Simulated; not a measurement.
# Nb3Se6 at 2 levels of theory: results, times and hardware

Nb3Se6 has 9 atoms, and is taken here with a charge of +1 and with spin multiplicity 3, which need not be its ground state. A run at the r²SCAN-D4/def2-SVP level (285 basis functions) needed 23 s, on 4 threads of an AMD EPYC 9R45 (Zen 5), building on an earlier run. Every run below took under a minute.

Neighbour distances: Nb–Nb 2.58 to 2.97 Å, Nb–Se 2.33 to 2.71 Å, Se–Se 2.38 Å. Single points, run with an electronic-structure code. Settings: def2-SVP (285 functions); unrestricted; no search from other starts; core potential. Each run used 4 threads of an AMD EPYC 9R45 (Zen 5).

| Method | Energy (hartree) | Wall time | Notes |
| --- | --- | --- | --- |
| PBE-D4 | −14576.64987 | 12 s |  |
| r²SCAN-D4 | −14578.76182 | 23 s | started from an earlier run |

No cost ratio is given, since the runs differ in settings.

The r²SCAN-D4 run was launched with `dft run in.yaml --threads 4 --pin off --events-out ev --progress --plain --max-ram 6963MiB`.

Times are wall-clock times, each measured once on a host shared with other jobs, which makes it rough. The program was a development build of December 2026, and later builds may differ in speed. Results belong to these settings; their convergence is not shown here.
